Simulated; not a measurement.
# What r²SCAN and B3LYP cost for CH9NSn

CH9NSn has 12 atoms, and is taken here as neutral and with spin multiplicity 1. A geometry optimisation at the B3LYP-D4/def2-SVP level (99 basis functions) needed 19 s, on 2 threads of an Arm Neoverse V1. Every run below took under a minute.

Neighbour distances at the start: Sn–C 2.16 Å, Sn–H 1.72 to 1.73 Å, N–H 1.02 to 1.03 Å, C–H 1.10 Å. No bond of normal length joins CH6Sn and NH3, which come within 2.01 Å. Geometry optimisation, run with an electronic-structure code. Settings: def2-SVP (99 functions); core potential. B3LYP-D4 took 19 s on 2 threads of an Arm Neoverse V1. Result: energy −312.54702 hartree, dipole 1.39 D.

Neighbour distances at the start: Sn–C 2.15 Å, Sn–H 1.71 to 1.72 Å, N–H 1.02 Å, C–H 1.10 Å. No bond of normal length joins CH6Sn and NH3, which come within 2.12 Å. Geometry optimisation, run with an electronic-structure code. Settings: def2-SVP (99 functions); core potential. r²SCAN-D4 took 58 s on 2 threads of an Arm Neoverse V1. Result: energy −312.47290 hartree, dipole 1.40 D.

The B3LYP-D4 run was launched with `dft run input.yaml --threads 2 --pin off --max-ram 3072MiB --backend cpu --events-out ev --progress --plain --runs-dir out`.

Times are wall-clock times, each measured once on a host shared with other jobs, which makes it rough. The program was a development build of December 2026, and later builds may differ in speed. Unless noted, its times include a search for a lower state from other starts. Results belong to these settings; their convergence is not shown here.
